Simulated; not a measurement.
The cost of calculations on C2H4CuN

C2H4CuN has 8 atoms, and is taken here as neutral and with spin multiplicity 3, which need not be its ground state. A run at the PBE0-D4/def2-TZVP level (162 basis functions) finished in 19 s, on 4 threads of an Arm Neoverse V2. Every run below took under a minute.

Neighbour distances include: Cu–N 1.89 Å, C–N 1.16 Å, C–C 1.45 Å, Cu–H 1.50 Å. Single points, run with an electronic-structure code. Settings: def2-TZVP (162 functions); unrestricted; no search from other starts. Each one ran with 4 threads of an Arm Neoverse V2.

Method     Energy (hartree)  Wall time  Notes
PBE-D4     −1773.37312       12 s       started from an earlier run
r²SCAN-D4  −1773.69444       18 s       started from an earlier run
PBE0-D4    −1773.37433       19 s

No ratio to PBE-D4 is drawn for r²SCAN-D4 or PBE0-D4, because of different settings or a start from an earlier run.

The PBE0-D4 run was launched with:
    dft run in.yaml --threads 4 --pin off --events-out ev --progress --plain --max-ram 3916MiB

Times are wall-clock times, each measured once on a shared host, where other jobs can slow it. The times of the program are those of a development build of December 2026. The results hold for the settings shown, and need not be converged.
